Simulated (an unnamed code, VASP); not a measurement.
# How long does HSE06 take for HfPbS3?

The system is a crystal of composition HfPbS3. A run at the HSE06 level (5 atoms, 4×4×4 k mesh) needed 57 min in VASP, with 1 MPI rank on an Intel Xeon.

Cell: 5 atoms, space group Pm-3m, edges of 4.949 Å, angles of 90°, 24.24 Å³ per atom. Single points, run with VASP 6.6.1. Settings: no spin polarisation.
- PBE (plane waves to 500 eV with PAW (Hf_pv, Pb_d, S); 6×6×6 mesh): 45 s with 1 MPI rank on an AMD EPYC (Zen 5); gap 0.72 eV, pressure 0.6 GPa
- r²SCAN (plane waves to 550 eV with PAW (Hf_pv, Pb_d, S); 6×6×6 mesh): 3.1 min with 1 MPI rank on an AMD EPYC (Zen 5); gap 1.01 eV, pressure −0.5 GPa
- HSE06 (plane waves to 400 eV with PAW (Hf_pv, Pb_d, S); 4×4×4 mesh): 57 min with 1 MPI rank on an Intel Xeon; gap 1.38 eV, pressure −0.9 GPa

No ratio to PBE is drawn for r²SCAN or HSE06, since the runs differ in hardware or settings. The times of r²SCAN and HSE06 include a first step with PBE, which took 48 s and 13 s.

Starting cell: 5 atoms, space group Pm-3m, edges of 4.908 Å, angles of 90°, 23.64 Å³ per atom. Relaxation of cell and atoms, computed with the unnamed code. Settings: plane waves to 500 eV with PAW; a 6×6×6 k mesh; no spin polarisation; r²SCAN+rVV10. Result: relaxed volume 23.97 Å³/atom, gap 0.98 eV.

Each step of the HSE06 run was launched with `mpirun -np 1 vasp_std > vasp.out`.

Each time is the wall time of a single run on a host shared with other jobs, which makes it rough. The unnamed code was a development build of December 2026. Gaps are read on the k mesh, which can miss the band edges. The results hold for the settings shown, and need not be converged.
